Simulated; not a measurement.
# What PBE and r²SCAN cost for IrAl6

The system is a crystal of composition IrAl6. A run at the r²SCAN level (14 atoms, 6×6×4 k mesh) finished in 6.2 min, on 1 thread of an Intel Xeon at 2.5 GHz (Skylake/Cascade Lake).

Cell: 14 atoms, space group C2/c, edges of 4.981, 4.981 and 9.126 Å, angles of 93°, 93° and 82.5°, 16.00 Å³ per atom. Single points with forces, stress, bands on a path, DOS and populations, computed with an electronic-structure code. Settings: a 6×6×4 k mesh; no spin polarisation. Hardware for each run: 1 thread of an Intel Xeon at 2.5 GHz (Skylake/Cascade Lake).

| Method | Basis | Gap (eV) | Pressure (GPa) | Largest force (eV/Å) | Wall time |
| --- | --- | --- | --- | --- | --- |
| PBE | PAW, 420 eV | none | 0.0 | 0.005 | 3.9 min |
| r²SCAN | PAW, 500 eV | none | −3.0 | 0.089 | 6.2 min |

No cost ratio is given, since the runs differ in settings.

The r²SCAN run was launched with `dft run input.yaml --threads 1 --pin off --max-ram 2560MiB --backend cpu --events-out ev --progress --plain --runs-dir out`.

Times are wall-clock times, each measured once on a shared host, where other jobs can slow it. The program was a development build of December 2026, and later builds may differ in speed. Results belong to these settings; their convergence is not shown here.
